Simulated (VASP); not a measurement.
# The cost of calculations on Ta4Al

The system is a crystal of composition Ta4Al. A run at the r²SCAN level (5 atoms, 10×10×10 k mesh) took 27 min in VASP, with 1 MPI rank on an AMD EPYC (Zen 5).

Cell: 5 atoms, space group I4/m, edges of 5.378 Å, angles of 96°, 96° and 142.2°, 18.03 Å³ per atom. Single points with forces and stress, run with VASP 6.6.1. Settings: a 10×10×10 k mesh; no spin polarisation. Each one ran with 1 MPI rank on an AMD EPYC (Zen 5).
- PBE (plane waves to 500 eV with PAW (Al, Ta_pv)): 4.9 min; no gap, pressure 0.0 GPa, largest force 0.005 eV/Å
- r²SCAN (plane waves to 550 eV with PAW (Al, Ta_pv)): 27 min; no gap, pressure −1.9 GPa, largest force 0.015 eV/Å

No cost ratio is given, since the runs differ in settings. The time of r²SCAN includes a first step with PBE, which took 5.5 min.

Each step of the r²SCAN run was launched with `mpirun -np 1 vasp_std > vasp.out`.

Times are wall-clock times, each measured once on a shared host, where other jobs can slow it. The results hold for the settings shown, and need not be converged.
